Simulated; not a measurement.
What PBEsol and r²SCAN cost for CdGa2Te4

The system is a crystal of composition CdGa2Te4. A relaxation of cell and atoms at the r²SCAN+rVV10 level (7 atoms, 4×4×4 k mesh) needed 77 s, on 4 threads of an Arm Neoverse V2. Every run below took under five minutes.

Starting cell: 7 atoms, space group P-42m, edges of 5.956, 5.956 and 6.207 Å, angles of 90°, 31.45 Å³ per atom. Relaxation of cell and atoms, computed with an electronic-structure code. Settings: plane waves to 500 eV with PAW; a 4×4×4 k mesh; no spin polarisation. r²SCAN+rVV10 took 77 s on 4 threads of an Arm Neoverse V2. Result: relaxed volume 31.97 Å³/atom, gap 1.00 eV.

Starting cell: 7 atoms, space group P-42m, edges of 6.066, 6.066 and 6.258 Å, angles of 90°, 32.90 Å³ per atom. Relaxation of cell and atoms, run with an electronic-structure code. Further output: fields on a grid. Settings: plane waves to 420 eV with PAW; a 4×4×4 k mesh; no spin polarisation. PBEsol took 32 s on 4 threads of an Arm Neoverse V2. Result: relaxed volume 31.45 Å³/atom, gap 0.62 eV.

The r²SCAN+rVV10 run was launched with:
    dft run input.yaml --threads 4 --pin off --max-ram 4608MiB --backend cpu --events-out ev --progress --plain --runs-dir out

Each time is the wall time of a single run on a shared host, where other jobs can slow it. The times of the program are those of a development build of December 2026. Gaps are read on the k mesh, which can miss the band edges. The results hold for the settings shown, and need not be converged.
